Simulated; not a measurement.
# WB63N64: results and run times by method

The system is a supercell of composition WB63N64 with a charge of +1 per cell. A run at the HSE06 level (128 atoms, 1×1×1 shifted k mesh) needed 73 s, on one NVIDIA H100 GPU and 4 threads of an AMD EPYC 7R13 (Zen 3), building on an earlier run. Every run below took under five minutes.

Cell: 128 atoms, edges of 9.953, 9.953 and 12.991 Å, angles of 90°, 90° and 120°, 8.71 Å³ per atom. Single points with forces, run with an electronic-structure code. Settings: spin-polarised; total moment held. Each run used one NVIDIA H100 GPU and 4 threads of an AMD EPYC 7R13 (Zen 3).

| Method | Basis | k mesh | Gap (eV) | Largest force (eV/Å) | Net moment (μB) | Wall time | Notes |
| --- | --- | --- | --- | --- | --- | --- | --- |
| PBE | PAW (an earlier set), 420 eV | 2×2×2 shifted | 1.01 | 0.084 | 2.00 | 29 s | started from an earlier run; also populations, field gradients and analysis of states |
| r²SCAN | PAW (an earlier set), 500 eV | 1×1×1 shifted | 1.62 | 0.517 | 2.00 | 8.8 s |  |
| HSE06 | PAW (an earlier set), 420 eV | 1×1×1 shifted | 2.48 | 0.772 | 2.00 | 73 s | started from an earlier run; also populations, field gradients and analysis of states |

No ratio to PBE is drawn for r²SCAN or HSE06, since the runs differ in settings.

Times are wall-clock times, each measured once on a shared host, where other jobs can slow it. Other jobs may have used the GPU too. The program was a development build of December 2026, and later builds may differ in speed. With spin, its times can include a search for a lower state. Gaps lie between the cell's highest filled and lowest empty level on the k mesh. The 1×1×1 mesh is coarse, and a denser one would cost more. The results hold for the settings shown, and need not be converged.
